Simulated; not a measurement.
# What r²SCAN and CCSD(T) cost for C3H4F2O2

C3H4F2O2 (SMILES CC(=O)OC(F)F) has 11 atoms, and is taken here as neutral and with spin multiplicity 1. A run at the CCSD(T)/def2-SVP level (118 basis functions) finished in 30 s, on 2 threads of an Arm Neoverse V1. Every run below took under a minute.

Neighbour distances: C–F 1.35 Å, C–O 1.21 to 1.40 Å, C–C 1.50 Å, C–H 1.10 to 1.11 Å. Single points, computed with an electronic-structure code. Each run used 2 threads of an Arm Neoverse V1.
- MP2 (def2-TZVPP, 273 functions; 7 frozen orbitals): 8.7 s; energy −466.20064 hartree, correlation energy −1.44499 hartree
- CCSD(T) (def2-SVP, 118 functions; 7 frozen orbitals): 30 s; energy −465.38549 hartree, correlation energy −1.19356 hartree

No cost ratio is given, since the runs differ in settings.

Another geometry was used too. Neighbour distances: C–F 1.34 Å, C–O 1.19 to 1.38 Å, C–C 1.49 Å, C–H 1.09 to 1.10 Å. Single point, run with an electronic-structure code. Settings: def2-SVP (118 functions); no search from other starts. r²SCAN-D4 took 2.3 s on 2 threads of an Arm Neoverse V1. Result: energy −466.30131 hartree.

The CCSD(T)/def2-SVP run was launched with `dft run input.yaml --threads 2 --pin off --max-ram 4350MiB --events-out events.jsonl --progress --plain --runs-dir runs`.

Times are wall-clock times, each measured once on a host shared with other jobs, which makes it rough. The program was a development build of December 2026, and later builds may differ in speed. Unless noted, its times include a search for a lower state from other starts. Results belong to these settings; their convergence is not shown here.
